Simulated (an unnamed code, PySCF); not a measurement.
# C4H6O at 15 levels of theory: results, times and hardware

C4H6O (SMILES C=CC(=C)O) has 11 atoms, and is taken here as neutral and with spin multiplicity 1. A run at the CCSD(T)/def2-TZVPP level (239 basis functions) needed 58 s in the unnamed code, on 4 threads of an Intel Xeon Platinum 8488C (Sapphire Rapids).

Neighbour distances: C–O 1.36 Å, C–C 1.33 to 1.46 Å, O–H 0.96 Å, C–H 1.08 to 1.09 Å. Single points, computed with the unnamed code. Each one ran with 4 threads of an Intel Xeon Platinum 8488C (Sapphire Rapids).

| Method | Basis | Energy (hartree) | Correlation energy (hartree) | HOMO–LUMO gap (eV) | Dipole (D) | Wall time | Notes |
| --- | --- | --- | --- | --- | --- | --- | --- |
| LDA | def2-TZVPP (239 functions) | −229.31196 | – | 3.60 | – | 0.85 s |  |
| BLYP-D4 | def2-TZVPP (239 functions) | −231.24251 | – | 3.63 | – | 1.4 s |  |
| B97M-V | def2-TZVPP (239 functions) | −231.29132 | – | 4.05 | – | 3.9 s |  |
| r²SCAN-D4 | def2-TZVPP (239 functions) | −231.17665 | – | 3.96 | 1.58 | 2.4 s | also forces |
| HSE06-D4 | def2-TZVPP (239 functions) | −231.02719 | – | 4.84 | – | 1.8 s |  |
| LC-ωPBE | def2-TZVPP (239 functions) | −231.14835 | – | 10.37 | – | 1.6 s |  |
| PBE0-D4 | def2-TZVPP (239 functions) | −231.04011 | – | 5.61 | – | 1.6 s |  |
| B2PLYP | def2-TZVPP (239 functions) | −231.11546 | – | – | – | 3.6 s | 5 frozen orbitals |
| MP2 | def2-QZVPP (465 functions) | −230.82997 | −0.94412 | – | – | 16 s | 5 frozen orbitals |
| RPA@PBE | def2-TZVPP (239 functions) | −231.24686 | −1.42302 | – | – | 3.1 s | 5 frozen orbitals |
| CCSD(T) | def2-TZVPP (239 functions) | −230.83246 | −0.95714 | – | – | 58 s | 5 frozen orbitals |

At the same numerical settings on the same kind of machine, B2PLYP/def2-TZVPP took about 2.5 times as long as BLYP-D4/def2-TZVPP, RPA@PBE/def2-TZVPP about 2.2 times and CCSD(T)/def2-TZVPP about 41 times. No ratio to BLYP-D4/def2-TZVPP is drawn for r²SCAN-D4/def2-TZVPP or MP2/def2-QZVPP, since the runs differ in settings.

Another geometry was used too. Neighbour distances: C–O 1.36 Å, C–C 1.33 to 1.46 Å, O–H 0.96 Å, C–H 1.08 Å. Single points, computed with the unnamed code.

| Method | Basis | Energy (hartree) | Correlation energy (hartree) | HOMO–LUMO gap (eV) | Dipole (D) | Wall time | Hardware | Notes |
| --- | --- | --- | --- | --- | --- | --- | --- | --- |
| PBE-D4 | def2-TZVPP (239 functions) | −231.02769 | – | 3.80 | 0.94 | 2.7 s | 2 threads, AMD EPYC 7R13 (Zen 3) | also forces |
| MP2 | def2-QZVPP (465 functions) | −230.83225 | −0.94286 | – | – | 10 s | 1 × NVIDIA H100 + 2 threads, AMD EPYC 7R13 (Zen 3) | 5 frozen orbitals |
| CCSD(T) | def2-TZVPP (239 functions) | −230.83452 | −0.95556 | – | – | 15 s | 1 × NVIDIA H100 + 2 threads, AMD EPYC 7R13 (Zen 3) | 5 frozen orbitals |

No ratio to PBE-D4/def2-TZVPP is drawn for MP2/def2-QZVPP or CCSD(T)/def2-TZVPP, since the runs differ in hardware and settings.

Neighbour distances at the start: C–O 1.36 Å, C–C 1.33 to 1.46 Å, O–H 0.96 Å, C–H 1.07 to 1.08 Å. Geometry optimisation, computed with the unnamed code. Settings: def2-TZVP (191 functions). PBE0-D4 took 19 s on one NVIDIA H100 GPU and 2 threads of an AMD EPYC 7R13 (Zen 3). Result: energy −231.03878 hartree, dipole 0.92 D.

Another geometry was used too. Neighbour distances: C–O 1.35 Å, C–C 1.34 to 1.46 Å, O–H 0.96 Å, C–H 1.09 Å. Single points, run with PySCF 2.14.0 (with in-house routines). Settings: def2-TZVP (191 functions); density fitting. Hardware for each run: 1 thread of an Arm Neoverse V1.

| Method | Energy (hartree) | HOMO–LUMO gap (eV) | Dipole (D) |
| --- | --- | --- | --- |
| BLYP-D3(BJ) | −231.24030 | 3.74 | 0.96 |
| r²SCAN-D3(BJ) | −231.17502 | 4.08 | 0.92 |
| B3LYP-D3(BJ) | −231.32767 | 5.31 | 0.92 |

The CCSD(T)/def2-TZVPP (CPU) run was launched with `dft run in.yaml --threads 4 --pin off --events-out ev --progress --plain --max-ram 10444MiB`.

Each time is the wall time of a single run on a shared host, where other jobs can slow it. Other jobs may have used the GPU too. The times of the unnamed code are those of a development build of December 2026. Unless noted, its times include a search for a lower state from other starts. The results hold for the settings shown, and need not be converged.
